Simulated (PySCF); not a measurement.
# The cost of calculations on C3H3OS

C3H3OS (SMILES C=CC(=O)[S-]) has 8 atoms, and is taken here with a charge of −1 and with spin multiplicity 1. A run at the MP2/aug-cc-pVDZ level (146 basis functions) took 75 s in PySCF, on 1 thread of an Intel Xeon at 2.7 GHz. Every run below took under five minutes.

Neighbour distances: C–S 1.70 Å, C–O 1.23 Å, C–C 1.33 to 1.49 Å, C–H 1.08 Å. Single points with forces, computed with PySCF 2.14.0. Each run used 1 thread of an Intel Xeon at 2.7 GHz.
- HF (def2-SVP, 89 functions): 6.9 s; energy −587.46979 hartree, HOMO–LUMO gap 10.35 eV
- B3LYP (6-31G*, 85 functions; Cartesian functions): 34 s; energy −589.56112 hartree, HOMO–LUMO gap 3.77 eV
- PBE0 (def2-SVP, 89 functions): 32 s; energy −588.93547 hartree, HOMO–LUMO gap 3.96 eV
- MP2 (aug-cc-pVDZ, 146 functions; 9 frozen orbitals): 75 s; energy −588.54125 hartree, correlation energy −0.75222 hartree

With matching settings and hardware, PBE0/def2-SVP took about 4.7 times as long as HF/def2-SVP. No ratio to HF/def2-SVP is drawn for B3LYP/6-31G* or MP2/aug-cc-pVDZ, since the runs differ in settings.

The MP2/aug-cc-pVDZ run was launched with `OMP_NUM_THREADS=1 python job.py`.

Each time is the wall time of a single run on a host shared with other jobs, which makes it rough. The results hold for the settings shown, and need not be converged.
